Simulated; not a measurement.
CHF3Si2: results and run times by method

CHF3Si2 has 7 atoms, and is taken here with a charge of +1 and with spin multiplicity 2. A run at the r²SCAN-D4/def2-SVP level (97 basis functions) needed 3.9 s, on 2 threads of an Intel Xeon Platinum 8259CL (Cascade Lake). Every run below took under ten seconds.

Neighbour distances: Si–F 1.56 to 1.57 Å, Si–C 1.84 to 1.91 Å, C–H 1.09 Å. Single points, run with an electronic-structure code. Settings: unrestricted. Each run used 2 threads of an Intel Xeon Platinum 8259CL (Cascade Lake).

Method     Basis                    Energy (hartree)  Wall time  Notes
r²SCAN-D4  def2-SVP (97 functions)  −916.35859        3.9 s      no search from other starts
HF         STO-3G (39 functions)    −903.12458        0.91 s

No cost ratio is given, since the runs differ in settings.

The r²SCAN-D4/def2-SVP run was launched with:
    dft run input.yaml --threads 2 --pin off --max-ram 4350MiB --events-out events.jsonl --progress --plain --runs-dir runs

Times are wall-clock times, each measured once on a host shared with other jobs, which makes it rough. The times of the program are those of a development build of December 2026. Unless noted, its times include a search for a lower state from other starts. The results hold for the settings shown, and need not be converged.
